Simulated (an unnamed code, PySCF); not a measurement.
# C4H7NSeSi: results and run times by method

C4H7NSeSi (SMILES [SiH3]Cc1cc[se]n1) has 14 atoms, and is taken here as neutral and with spin multiplicity 1.

Neighbour distances include: N–Se 1.78 Å, C–Se 1.85 Å, Si–C 1.91 Å, C–N 1.31 Å. Single points, computed with the unnamed code. Each one ran with 4 threads of an Arm Neoverse V1.
- r²SCAN-D4 (def2-SVP, 155 functions; no search from other starts): 2.6 s; energy −2901.71839 hartree
- HF (STO-3G, 59 functions): 0.37 s; energy −2866.57556 hartree

No cost ratio is given, since the runs differ in settings.

Neighbour distances include: N–Se 1.78 Å, C–Se 1.85 Å, Si–C 1.91 Å, C–N 1.31 Å. TDDFT calculation with polarisability, computed with PySCF 2.14.0 (with in-house routines). Settings: def2-SVPD (221 functions); density fitting; PBE0 (6 singlets and 2 triplets). Result: lowest singlet excitation 5.00 eV, HOMO–LUMO gap 5.81 eV.

The r²SCAN-D4/def2-SVP run was launched with `dft run input.yaml --threads 4 --pin off --max-ram 7830MiB --events-out events.jsonl --progress --plain --runs-dir runs`.

Times are wall-clock times, each measured once on a shared host, where other jobs can slow it. The times of the unnamed code are those of a development build of December 2026. Unless noted, its times include a search for a lower state from other starts. Results belong to these settings; their convergence is not shown here.
